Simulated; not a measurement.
# Timings for Si2O: PBE, CCSD and more

Si2O has 3 atoms, and is taken here as neutral and with spin multiplicity 1. A run at the CCSD/def2-SVP level (50 basis functions) took 11 s, on 1 thread of an Arm Neoverse V2. Every run below took under a minute.

Neighbour distances: Si–O 1.64 Å. Single points, computed with an electronic-structure code. Settings: unrestricted.

| Method | Basis | Energy (hartree) | Correlation energy (hartree) | Wall time | Hardware | Notes |
| --- | --- | --- | --- | --- | --- | --- |
| PBE | cc-pVTZ (98 functions) | −653.83702 | – | 20 s | 1 thread, AMD EPYC 7R13 (Zen 3) |  |
| r²SCAN | cc-pVTZ (98 functions) | −654.11358 | – | 42 s | 1 thread, AMD EPYC 7R13 (Zen 3) | also forces |
| HF | cc-pVTZ (98 functions) | −652.75126 | – | 9.5 s | 1 thread, AMD EPYC 7R13 (Zen 3) |  |
| B3LYP | cc-pVTZ (98 functions) | −654.24074 | – | 25 s | 1 thread, AMD EPYC 7R13 (Zen 3) |  |
| PBE0 | cc-pVTZ (98 functions) | −653.87269 | – | 21 s | 1 thread, AMD EPYC 7R13 (Zen 3) | also forces |
| ωB97M-V | cc-pVTZ (98 functions) | −654.14485 | – | 49 s | 1 thread, AMD EPYC 7R13 (Zen 3) | also forces |
| PBE-QIDH | cc-pVTZ (98 functions) | −653.68001 | – | 17 s | 1 thread, AMD EPYC 7R13 (Zen 3) | 11 frozen orbitals |
| RPA@PBE | cc-pVTZ (98 functions) | −653.37544 | −0.69999 | 21 s | 1 thread, AMD EPYC 7R13 (Zen 3) | 11 frozen orbitals |
| CCSD | def2-SVP (50 functions) | −652.76886 | −0.32659 | 11 s | 1 thread, Arm Neoverse V2 | 11 frozen orbitals; density fitting |

No ratio to PBE/cc-pVTZ is drawn for the higher levels, because of different hardware or settings or searches for a lower state. ⟨S²⟩ of the unrestricted determinant reaches 1.05, against 0.00 for a pure spin state.

The CCSD/def2-SVP run was launched with `dft run in.yaml --threads 1 --pin off --events-out ev --progress --plain --max-ram 2393MiB`.

Times are wall-clock times, each measured once on a host shared with other jobs, which makes it rough. The program was a development build of December 2026, and later builds may differ in speed. Unless noted, its times include a search for a lower state from other starts. Results belong to these settings; their convergence is not shown here.
